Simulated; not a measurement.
# Timings for C5H5F3O: r²SCAN, CCSD(T) and more

C5H5F3O (SMILES CC(O)=CC(F)=C(F)F) has 14 atoms, and is taken here as neutral and with spin multiplicity 1. A run at the CCSD(T)/def2-SVP level (151 basis functions) finished in 3.8 min, on 2 threads of an Intel Xeon at 2.5 GHz (Skylake/Cascade Lake).

Neighbour distances include: C–F 1.31 to 1.35 Å, C–O 1.35 Å, C–C 1.35 to 1.49 Å, O–H 0.97 Å. Single points, computed with an electronic-structure code. Each run used 2 threads of an Intel Xeon at 2.5 GHz (Skylake/Cascade Lake).

| Method | Basis | Energy (hartree) | Correlation energy (hartree) | Wall time | Notes |
| --- | --- | --- | --- | --- | --- |
| MP2 | def2-TZVPP (349 functions) | −567.37856 | −1.77674 | 63 s | 9 frozen orbitals |
| CCSD(T) | def2-SVP (151 functions) | −566.40042 | −1.48126 | 3.8 min | 9 frozen orbitals |

No cost ratio is given, since the runs differ in settings.

Another geometry was used too. Neighbour distances include: C–F 1.33 to 1.36 Å, C–O 1.34 Å, C–C 1.34 to 1.50 Å, O–H 0.96 Å. Single point, computed with an electronic-structure code. Settings: def2-SVP (151 functions); no search from other starts. r²SCAN-D4 took 10 s on 2 threads of an Intel Xeon at 2.5 GHz (Skylake/Cascade Lake). Result: energy −567.53307 hartree, HOMO–LUMO gap 3.94 eV.

The CCSD(T)/def2-SVP run was launched with `dft run input.yaml --threads 2 --pin off --max-ram 5220MiB --events-out events.jsonl --progress --plain --runs-dir runs`.

Each time is the wall time of a single run on a host shared with other jobs, which makes it rough. The program was a development build of December 2026, and later builds may differ in speed. Unless noted, its times include a search for a lower state from other starts. Results belong to these settings; their convergence is not shown here.
